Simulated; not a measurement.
# The cost of calculations on CHAlBBrCl

CHAlBBrCl (SMILES B=[C][Al]([Cl])[Br]) has 6 atoms, and is taken here as neutral and with spin multiplicity 2. A run at the CCSD(T)/def2-SVP level (101 basis functions) took 35 s, on 2 threads of an Intel Xeon at 2.7 GHz.

Neighbour distances include: Al–Br 2.25 Å, Al–Cl 2.10 Å, Al–C 1.88 Å, B–C 1.38 Å. Single points, computed with an electronic-structure code. Settings: unrestricted. Each one ran with 2 threads of an Intel Xeon at 2.7 GHz.
- PBE0 (def2-TZVPD, 229 functions; also forces): 38 s; energy −3339.77530 hartree, dipole 2.43 D
- MP2 (def2-TZVPP, 208 functions; 21 frozen orbitals): 37 s; energy −3337.81695 hartree, correlation energy −0.73241 hartree
- CCSD(T) (def2-SVP, 101 functions; 21 frozen orbitals): 35 s; energy −3337.09137 hartree, correlation energy −0.63527 hartree

No ratio to PBE0/def2-TZVPD is drawn for MP2/def2-TZVPP or CCSD(T)/def2-SVP, since the runs differ in settings.

Another geometry was used too. Neighbour distances include: Al–Br 2.27 Å, Al–Cl 2.02 Å, Al–C 1.92 Å, B–C 1.37 Å. Single point, computed with an electronic-structure code. Settings: def2-SVP (101 functions); unrestricted; no search from other starts. r²SCAN-D4 took 3.3 s on 2 threads of an Intel Xeon at 2.7 GHz. Result: energy −3339.69733 hartree.

The CCSD(T)/def2-SVP run was launched with `dft run input.yaml --threads 2 --pin off --max-ram 4350MiB --events-out events.jsonl --progress --plain --runs-dir runs`.

Each time is the wall time of a single run on a host shared with other jobs, which makes it rough. The times of the program are those of a development build of December 2026. Unless noted, its times include a search for a lower state from other starts. Results belong to these settings; their convergence is not shown here.
